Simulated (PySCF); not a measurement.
# What TPSS and B3LYP cost for DyOCl

DyOCl has 3 atoms, and is taken here as neutral and with spin multiplicity 1. A run at the B3LYP level (65 basis functions) needed 1.7 s in PySCF, on 2 threads of an Arm Neoverse V1, building on an earlier run. Every run below took under ten seconds.

Neighbour distances: Dy–Cl 2.52 Å, Dy–O 1.81 Å. Single points with forces, computed with PySCF 2.14.0. Settings: Dy lcecp-1-SVP with ECP55, O def2-SVP, Cl def2-SVP (65 functions); density fitting; 9 f electrons in the core, outside the multiplicity; started from an earlier run. Hardware for each run: 2 threads of an Arm Neoverse V1.

| Method | Energy (hartree) | HOMO–LUMO gap (eV) | Dipole (D) | Wall time |
| --- | --- | --- | --- | --- |
| TPSS | −572.43375 | 2.64 | 7.15 | 2.7 s |
| B3LYP | −572.42556 | 3.86 | 7.32 | 1.7 s |

No cost ratio is given, because of a start from an earlier run.

The B3LYP run was launched with `OMP_NUM_THREADS=2 python run.py`.

Times are wall-clock times, each measured once on a shared host, where other jobs can slow it. Results belong to these settings; their convergence is not shown here.
